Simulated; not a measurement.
# SiNHOBrF: results and run times by method

SiNHOBrF (SMILES O=N[SiH](F)Br) has 6 atoms, and is taken here as neutral and with spin multiplicity 3, which need not be its ground state. A run at the CCSD(T)/def2-SVP level (97 basis functions) needed 26 s, on 1 thread of an AMD EPYC 9R45 (Zen 5). Every run below took under a minute.

Neighbour distances include: Si–Br 2.20 Å, Si–F 1.61 Å, Si–N 1.75 Å, N–O 1.20 Å. Single points, computed with an electronic-structure code. Settings: unrestricted. Each one ran with 1 thread of an AMD EPYC 9R45 (Zen 5).
- PBE0 (def2-TZVPD, 226 functions; also forces): 17 s; energy −3093.56577 hartree, dipole 1.39 D
- MP2 (def2-TZVPP, 197 functions; 17 frozen orbitals): 6.3 s; energy −3091.87933 hartree, correlation energy −1.02618 hartree
- CCSD(T) (def2-SVP, 97 functions; 17 frozen orbitals): 26 s; energy −3090.98810 hartree, correlation energy −0.85451 hartree

No ratio to PBE0/def2-TZVPD is drawn for MP2/def2-TZVPP or CCSD(T)/def2-SVP, since the runs differ in settings.

The CCSD(T)/def2-SVP run was launched with `dft run input.yaml --threads 1 --pin off --max-ram 2610MiB --events-out events.jsonl --progress --plain --runs-dir runs`.

Each time is the wall time of a single run on a host shared with other jobs, which makes it rough. The times of the program are those of a development build of December 2026. Unless noted, its times include a search for a lower state from other starts. Results belong to these settings; their convergence is not shown here.
